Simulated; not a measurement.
# The cost of calculations on Si47C48AsH

The system is a supercell of composition Si47C48AsH with a charge of +1 per cell. A run at the HSE06 level (97 atoms, 1×1×1 shifted k mesh) needed 49 s, on one NVIDIA GB300 GPU and 8 threads of an Arm Neoverse V2. Every run below took under a minute.

Cell: 97 atoms, edges of 9.234, 10.663 and 10.076 Å, angles of 90°, 10.23 Å³ per atom. Single points with forces, populations and analysis of states, run with an electronic-structure code. Settings: a 1×1×1 shifted k mesh; spin-polarised; symmetry off. Each one ran with one NVIDIA GB300 GPU and 8 threads of an Arm Neoverse V2.

| Method | Basis | Gap (eV) | Largest force (eV/Å) | Net moment (μB) | Wall time |
| --- | --- | --- | --- | --- | --- |
| r²SCAN | PAW, 500 eV | 1.31 | 0.107 | 1.00 | 9.9 s |
| HSE06 | PAW, 420 eV | – | 0.154 | – | 49 s |

No cost ratio is given, since the runs differ in settings. At one k point in this cell, the results of HSE06 may be off.

The HSE06 run was launched with `dft run in.yaml --threads 8 --pin off --max-ram 118750MiB --runs-dir r --events-out ev --progress --plain --backend cuda --devices 0,`.

Times are wall-clock times, each measured once on a host shared with other jobs, which makes it rough. Other jobs may have used the GPU too. The program was a development build of December 2026, and later builds may differ in speed. With spin, its times can include a search for a lower state. Gaps lie between the cell's highest filled and lowest empty level on the k mesh. Results belong to these settings; their convergence is not shown here.
